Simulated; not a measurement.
The cost of calculations on NbSi

NbSi has 2 atoms, and is taken here as neutral and with spin multiplicity 2. A run at the B2PLYP/def2-QZVPP level (151 basis functions) needed 50 s, on one NVIDIA H100 GPU and 2 threads of an AMD EPYC 7R13 (Zen 3). Every run below took under five minutes.

Neighbour distances: Nb–Si 2.29 Å. Single points, computed with an electronic-structure code. Settings: def2-QZVPP (151 functions); unrestricted; core potential.

Method   Energy (hartree)  Wall time  Hardware                                            Notes
BLYP     −346.29182        19 s       1 × NVIDIA H100 + 2 threads, AMD EPYC 7R13 (Zen 3)
PBE      −346.18222        9.0 s      1 × NVIDIA H100 + 2 threads, AMD EPYC 7R13 (Zen 3)
B97M-V   −346.22910        79 s       1 × NVIDIA H100 + 2 threads, AMD EPYC 7R13 (Zen 3)
r²SCAN   −346.30425        38 s       1 × NVIDIA H100 + 2 threads, AMD EPYC 7R13 (Zen 3)
HF       −345.20389        71 s       1 thread, AMD EPYC 7R13 (Zen 3)
B3LYP    −346.33886        39 s       1 × NVIDIA H100 + 2 threads, AMD EPYC 7R13 (Zen 3)
PBE0     −346.16446        40 s       1 × NVIDIA H100 + 2 threads, AMD EPYC 7R13 (Zen 3)
ωB97M-V  −346.17594        14 s       1 × NVIDIA H100 + 2 threads, AMD EPYC 7R13 (Zen 3)
B2PLYP   −346.00425        50 s       1 × NVIDIA H100 + 2 threads, AMD EPYC 7R13 (Zen 3)  9 frozen orbitals

No ratio to PBE is drawn for the higher levels, because of searches for a lower state. ⟨S²⟩ of the unrestricted determinant reaches 3.21, against 0.75 for a pure spin state.

The B2PLYP run was launched with:
    dft run in.yaml --threads 2 --pin off --events-out ev --progress --plain --max-ram 15360MiB --backend cuda --devices 0, --max-vram 18GiB

Each time is the wall time of a single run on a host shared with other jobs, which makes it rough. Other jobs may have used the GPU too. The times of the program are those of a development build of December 2026. Unless noted, its times include a search for a lower state from other starts. Results belong to these settings; their convergence is not shown here.
